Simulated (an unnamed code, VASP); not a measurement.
# Timings for SiC: PBE, HSE06 and more

The system is a crystal of composition SiC. A run at the HSE06 level (2 atoms, 4×4×4 k mesh) finished in 73 s in VASP, with 1 MPI rank on an Intel Xeon Platinum 8259CL (Cascade Lake).

Cell: 2 atoms, space group Pm-3m, edges of 2.620 Å, angles of 90°, 8.99 Å³ per atom. Single points, run with VASP 6.6.1. Settings: plane waves to 520 eV with PAW (C, Si); no spin polarisation. Each one ran with 1 MPI rank on an Intel Xeon Platinum 8259CL (Cascade Lake).
- PBE (8×8×8 mesh): 8.6 s; no gap, pressure 4.1 GPa
- r²SCAN (8×8×8 mesh): 32 s; no gap, pressure 0.3 GPa
- HSE06 (4×4×4 mesh; also fields on a grid): 73 s; no gap, pressure −4.7 GPa
- PBE0 (4×4×4 mesh; also fields on a grid): 51 s; no gap, pressure −5.3 GPa

No ratio to PBE is drawn for r²SCAN, HSE06 or PBE0, since the runs differ in settings. The times of r²SCAN, HSE06 and PBE0 include a first step with PBE, which took 7.6 s, 5.0 s and 3.1 s.

Starting cell: 2 atoms, space group Pm-3m, edges of 2.618 Å, angles of 90°, 8.98 Å³ per atom. Relaxation of cell and atoms, run with the unnamed code. Further output: fields on a grid. Settings: plane waves to 500 eV with PAW; an 8×8×8 k mesh; no spin polarisation; r²SCAN+rVV10. Result: relaxed volume 8.96 Å³/atom, no gap.

Each step of the HSE06 run was launched with `mpirun -np 1 vasp_std > vasp.out`.

Each time is the wall time of a single run on a host shared with other jobs, which makes it rough. The 4×4×4 mesh is coarse, and a denser one would cost more. The results hold for the settings shown, and need not be converged.
